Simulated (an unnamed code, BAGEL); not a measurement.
# CH5AlOS at 4 levels of theory: results, times and hardware

CH5AlOS (SMILES C[O][AlH][SH]) has 9 atoms, and is taken here as neutral and with spin multiplicity 1. A run at the B3LYP/cc-pVDZ level (89 basis functions) took 9.0 s in BAGEL, on 1 thread of an Arm Neoverse V1.

Neighbour distances include: Al–S 2.19 Å, Al–O 1.68 Å, C–O 1.39 Å, S–H 1.34 Å. Single points, computed with BAGEL 1.2.2. Settings: cc-pVDZ (89 functions); density fitting with qzvpp-jkfit. Hardware for each run: 1 thread of an Arm Neoverse V1.

| Method | Energy (hartree) | HOMO–LUMO gap (eV) | Dipole (D) | Wall time |
| --- | --- | --- | --- | --- |
| HF | −755.17853 | 12.66 | 1.72 | 1.6 s |
| B3LYP | −757.07462 | 6.61 | 1.69 | 9.0 s |
| PBE0 | −756.64970 | 7.09 | 1.73 | 9.3 s |

No ratio to HF is drawn for B3LYP or PBE0, because of a very short run.

Another geometry was used too. Neighbour distances include: Al–S 2.19 Å, Al–O 1.64 Å, C–O 1.40 Å, S–H 1.33 Å. Single point, computed with the unnamed code. Settings: def2-SVP (89 functions); no search from other starts. r²SCAN-D4 took 6.7 s on 1 thread of an Intel Xeon at 2.5 GHz (Skylake/Cascade Lake). Result: energy −756.62799 hartree.

A busy host probably lengthened the run of r²SCAN-D4.

The B3LYP/cc-pVDZ run was launched with `BAGEL_NUM_THREADS=1 BAGEL job.json > job.out`.

Each time is the wall time of a single run on a shared host, where other jobs can slow it. The times of the unnamed code are those of a development build of December 2026. Results belong to these settings; their convergence is not shown here.
